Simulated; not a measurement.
# C4H7N: results and run times by method

C4H7N (SMILES CCC1=NC1) has 12 atoms, and is taken here as neutral and with spin multiplicity 1. A run at the CCSD(T)/def2-TZVPP level (253 basis functions) needed 48 s, on 4 threads of an Intel Xeon 6975P-C (Granite Rapids). Every run below took under a minute.

Neighbour distances: C–N 1.25 to 1.53 Å, C–C 1.45 to 1.52 Å, C–H 1.09 to 1.10 Å. Single points, run with an electronic-structure code. Each run used 4 threads of an Intel Xeon 6975P-C (Granite Rapids).

| Method | Basis | Energy (hartree) | Correlation energy (hartree) | HOMO–LUMO gap (eV) | Dipole (D) | Wall time | Notes |
| --- | --- | --- | --- | --- | --- | --- | --- |
| LDA | def2-TZVPP (253 functions) | −209.48055 | – | 4.95 | – | 1.1 s |  |
| revPBE-D4 | def2-TZVPP (253 functions) | −211.36956 | – | 5.07 | – | 1.6 s |  |
| B97M-V | def2-TZVPP (253 functions) | −211.39799 | – | 5.74 | – | 5.5 s |  |
| r²SCAN-D4 | def2-TZVPP (253 functions) | −211.27323 | – | 5.53 | 2.85 | 3.1 s | also forces |
| CAM-B3LYP-D4 | def2-TZVPP (253 functions) | −211.28951 | – | 10.11 | – | 2.5 s |  |
| HSE06-D4 | def2-TZVPP (253 functions) | −211.13801 | – | 6.73 | – | 2.3 s |  |
| PBE0-D4 | def2-TZVPP (253 functions) | −211.15090 | – | 7.52 | – | 2.1 s |  |
| B2PLYP | def2-TZVPP (253 functions) | −211.21084 | – | – | – | 4.1 s | 5 frozen orbitals |
| MP2 | def2-QZVPP (495 functions) | −210.93600 | −0.92225 | – | – | 20 s | 5 frozen orbitals |
| RPA@PBE | def2-TZVPP (253 functions) | −211.36792 | −1.40955 | – | – | 4.1 s | 5 frozen orbitals |
| CCSD(T) | def2-TZVPP (253 functions) | −210.94655 | −0.94241 | – | – | 48 s | 5 frozen orbitals |

With matching settings and hardware, B2PLYP/def2-TZVPP took about 3.9 times as long as LDA/def2-TZVPP, RPA@PBE/def2-TZVPP about 3.9 times and CCSD(T)/def2-TZVPP about 46 times. No ratio to LDA/def2-TZVPP is drawn for r²SCAN-D4/def2-TZVPP or MP2/def2-QZVPP, since the runs differ in settings.

Times are wall-clock times, each measured once on a host shared with other jobs, which makes it rough. The times of the program are those of a development build of December 2026. Unless noted, its times include a search for a lower state from other starts. The results hold for the settings shown, and need not be converged.
